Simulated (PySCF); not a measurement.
# How long does ωB97X-D take for C5H7P?

C5H7P (SMILES C=CP=C=CC) has 13 atoms, and is taken here as neutral and with spin multiplicity 1. An NMR calculation at the ωB97X-D/pcSseg-1 level (144 basis functions) needed 17 s in PySCF, on 1 thread of an Arm Neoverse V2. Every run below took under a minute.

Neighbour distances: C–P 1.64 to 1.82 Å, C–C 1.30 to 1.50 Å, C–H 1.08 to 1.09 Å. NMR calculations, run with PySCF 2.14.0 (with in-house routines). Settings: pcSseg-1 (144 functions); density fitting. Hardware for each run: 1 thread of an Arm Neoverse V2.
- OLYP: 14 s; mean C shielding 51.6 ppm, mean H shielding 27.28 ppm, HOMO–LUMO gap 3.50 eV
- ωB97X-D (also field gradients and fields on a grid): 17 s; mean C shielding 47.8 ppm, mean H shielding 27.36 ppm, HOMO–LUMO gap 8.72 eV

No cost ratio is given, since the runs differ in settings.

Times are wall-clock times, each measured once on a host shared with other jobs, which makes it rough. The results hold for the settings shown, and need not be converged.
